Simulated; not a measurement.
What r²SCAN and CCSD(T) cost for CH4NSn

CH4NSn (SMILES [CH2]1[NH][SnH-]1) has 7 atoms, and is taken here with a charge of −1 and with spin multiplicity 1. A run at the CCSD(T)/def2-SVPD level (104 basis functions) needed 11 s, on 2 threads of an Arm Neoverse V2. Every run below took under a minute.

Neighbour distances include: Sn–N 2.25 Å, Sn–C 2.25 Å, C–N 1.43 Å, Sn–H 1.82 Å. Single points, computed with an electronic-structure code. Settings: core potential. Each run used 2 threads of an Arm Neoverse V2.

Method   Basis                        Energy (hartree)  Correlation energy (hartree)  Wall time  Notes
MP2      def2-TZVPPD (198 functions)  −308.72440        −0.74548                      4.2 s      6 frozen orbitals
CCSD(T)  def2-SVPD (104 functions)    −308.38520        −0.52032                      11 s       6 frozen orbitals

No ratio is drawn from the two times, since the runs differ in settings.

Another geometry was used too. Neighbour distances include: Sn–N 2.21 Å, Sn–C 2.20 Å, C–N 1.44 Å, Sn–H 1.90 Å. Single point, computed with an electronic-structure code. Settings: def2-SVPD (104 functions); no search from other starts; core potential. r²SCAN-D4 took 1.6 s on 2 threads of an Arm Neoverse V2. Result: energy −309.50227 hartree, HOMO–LUMO gap 3.29 eV.

The highest filled level lies above zero in at least one run, where the extra charge is then held only by the finite basis.

The CCSD(T)/def2-SVPD run was launched with:
    dft run input.yaml --threads 2 --pin off --max-ram 4350MiB --events-out events.jsonl --progress --plain --runs-dir runs

Each time is the wall time of a single run on a shared host, where other jobs can slow it. The times of the program are those of a development build of December 2026. Unless noted, its times include a search for a lower state from other starts. Results belong to these settings; their convergence is not shown here.
